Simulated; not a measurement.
Timings for Mo18CHS35: PBE, HSE06 and more

The system is a supercell of composition Mo18CHS35 with a charge of −1 per cell. A run at the HSE06 level (55 atoms, 1×1×1 shifted k mesh) finished in 12 s, on one NVIDIA H100 GPU and 2 threads of an AMD EPYC 7R13 (Zen 3), building on an earlier run.

Cell: 55 atoms, edges of 9.367, 9.367 and 12.083 Å, angles of 90°, 90° and 120°, 16.69 Å³ per atom. Single points with forces, computed with an electronic-structure code. Settings: a 1×1×1 shifted k mesh; no spin polarisation. Each run used one NVIDIA H100 GPU and 2 threads of an AMD EPYC 7R13 (Zen 3).

Method  Basis                         Gap (eV)  Largest force (eV/Å)  Wall time  Notes
LDA     PAW (an earlier set), 420 eV  1.41      0.658                 2.2 s
PBE     PAW (an earlier set), 550 eV  1.45      0.011                 2.6 s
r²SCAN  PAW (an earlier set), 500 eV  1.57      0.220                 3.5 s
HSE06   PAW (an earlier set), 420 eV  –         0.576                 12 s       started from an earlier run; also populations and analysis of states

No ratio to PBE is drawn for r²SCAN or HSE06, since the runs differ in settings. At one k point in this cell, the results of HSE06 may be off.

Each time is the wall time of a single run on a host shared with other jobs, which makes it rough. Other jobs may have used the GPU too. The times of the program are those of a development build of December 2026. Gaps lie between the cell's highest filled and lowest empty level on the k mesh. The 1×1×1 mesh is coarse, and a denser one would cost more. The results hold for the settings shown, and need not be converged.
